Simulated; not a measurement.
# What r²SCAN and PBE0 cost for InBGeNH2

InBGeNH2 has 6 atoms, and is taken here with a charge of +1 and with spin multiplicity 3, which need not be its ground state. A run at the PBE0/def2-TZVPD level (202 basis functions) needed 46 s, on 1 thread of an Intel Xeon 6975P-C (Granite Rapids). Every run below took under a minute.

Neighbour distances: Ge–N 1.72 Å, B–N 1.40 Å, B–H 1.20 to 1.24 Å. No bond of normal length joins BGeNH2 and In, which come within 2.43 Å. Single point, computed with an electronic-structure code. Settings: def2-TZVPD (202 functions); unrestricted; core potential. PBE0 took 46 s on 1 thread of an Intel Xeon 6975P-C (Granite Rapids). Result: energy −2347.30291 hartree.

Another geometry was used too. Neighbour distances: Ge–N 1.69 Å, B–N 1.41 Å, B–H 1.17 to 1.20 Å. No bond of normal length joins BGeNH2 and In, which come within 2.65 Å. Single point, run with an electronic-structure code. Settings: def2-SVP (96 functions); unrestricted; no search from other starts; core potential. r²SCAN-D4 took 6.3 s on 1 thread of an Intel Xeon 6975P-C (Granite Rapids). Result: energy −2347.32128 hartree.

The PBE0/def2-TZVPD run was launched with `dft run input.yaml --threads 1 --pin off --max-ram 2610MiB --events-out events.jsonl --progress --plain --runs-dir runs`.

Times are wall-clock times, each measured once on a host shared with other jobs, which makes it rough. The program was a development build of December 2026, and later builds may differ in speed. Unless noted, its times include a search for a lower state from other starts. The results hold for the settings shown, and need not be converged.
